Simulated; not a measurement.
# What r²SCAN and CCSD(T) cost for CHClSi

CHClSi (SMILES [Si]=CCl) has 4 atoms, and is taken here as neutral and with spin multiplicity 1. A run at the CCSD(T)/def2-TZVPP level (129 basis functions) needed 7.2 s, on 1 thread of an Arm Neoverse V1. Every run below took under ten seconds.

Neighbour distances: C–Cl 1.82 Å, Si–C 1.75 Å, C–H 1.10 Å. Single points, computed with an electronic-structure code. Each run used 1 thread of an Arm Neoverse V1.
- PBE0 (def2-TZVPD, 135 functions; also forces): 4.2 s; energy −788.01705 hartree, HOMO–LUMO gap 3.39 eV, dipole 1.58 D
- CCSD(T) (def2-TZVPP, 129 functions; 11 frozen orbitals): 7.2 s; energy −787.31937 hartree, correlation energy −0.50477 hartree

No ratio is drawn from the two times, since the runs differ in settings.

Another geometry was used too. Neighbour distances: C–Cl 1.76 Å, Si–C 1.77 Å, C–H 1.08 Å. Single point, computed with an electronic-structure code. Settings: def2-SVP (55 functions); no search from other starts. r²SCAN-D4 took 1.2 s on 1 thread of an Arm Neoverse V1. Result: energy −787.95276 hartree.

The CCSD(T)/def2-TZVPP run was launched with `dft run input.yaml --threads 1 --pin off --max-ram 2610MiB --events-out events.jsonl --progress --plain --runs-dir runs`.

Times are wall-clock times, each measured once on a shared host, where other jobs can slow it. The program was a development build of December 2026, and later builds may differ in speed. Unless noted, its times include a search for a lower state from other starts. Results belong to these settings; their convergence is not shown here.
